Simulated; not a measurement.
# Timings for C3H8BGaO: HF and r²SCAN

C3H8BGaO has 14 atoms, and is taken here as neutral and with spin multiplicity 1. A run at the r²SCAN-D4/def2-SVP level (142 basis functions) finished in 2.0 s, on 2 threads of an Intel Xeon 6975P-C (Granite Rapids).

Neighbour distances include: Ga–O 1.78 Å, Ga–C 2.03 Å, C–O 1.32 Å, C–C 1.36 Å. Single points, computed with an electronic-structure code. Hardware for each run: 2 threads of an Intel Xeon 6975P-C (Granite Rapids).

| Method | Basis | Energy (hartree) | HOMO–LUMO gap (eV) | Wall time | Notes |
| --- | --- | --- | --- | --- | --- |
| r²SCAN-D4 | def2-SVP (142 functions) | −2143.50032 | 3.86 | 2.0 s | no search from other starts |
| HF | STO-3G (51 functions) | −2115.94566 | – | 0.36 s |  |

No ratio is drawn from the two times, since the runs differ in settings.

The r²SCAN-D4/def2-SVP run was launched with `dft run input.yaml --threads 2 --pin off --max-ram 5220MiB --events-out events.jsonl --progress --plain --runs-dir runs`.

Each time is the wall time of a single run on a shared host, where other jobs can slow it. The program was a development build of December 2026, and later builds may differ in speed. Unless noted, its times include a search for a lower state from other starts. The results hold for the settings shown, and need not be converged.
